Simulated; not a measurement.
# C6H11 at 2 levels of theory: results, times and hardware

C6H11 (SMILES C[C+]1CC(C)C1) has 17 atoms, and is taken here with a charge of +1 and with spin multiplicity 1. A run at the r²SCAN-D4/def2-SVP level (139 basis functions) needed 1.8 s, on 4 threads of an Arm Neoverse V1.

Neighbour distances: C–C 1.44 to 1.55 Å, C–H 1.09 to 1.10 Å. Single points, computed with an electronic-structure code. Hardware for each run: 4 threads of an Arm Neoverse V1.

| Method | Basis | Energy (hartree) | Wall time | Notes |
| --- | --- | --- | --- | --- |
| r²SCAN-D4 | def2-SVP (139 functions) | −234.61479 | 1.8 s | no search from other starts |
| HF | STO-3G (41 functions) | −230.60088 | 0.16 s |  |

No cost ratio is given, since the runs differ in settings.

The r²SCAN-D4/def2-SVP run was launched with `dft run input.yaml --threads 4 --pin off --max-ram 7830MiB --events-out events.jsonl --progress --plain --runs-dir runs`.

Times are wall-clock times, each measured once on a shared host, where other jobs can slow it. The program was a development build of December 2026, and later builds may differ in speed. Unless noted, its times include a search for a lower state from other starts. The results hold for the settings shown, and need not be converged.
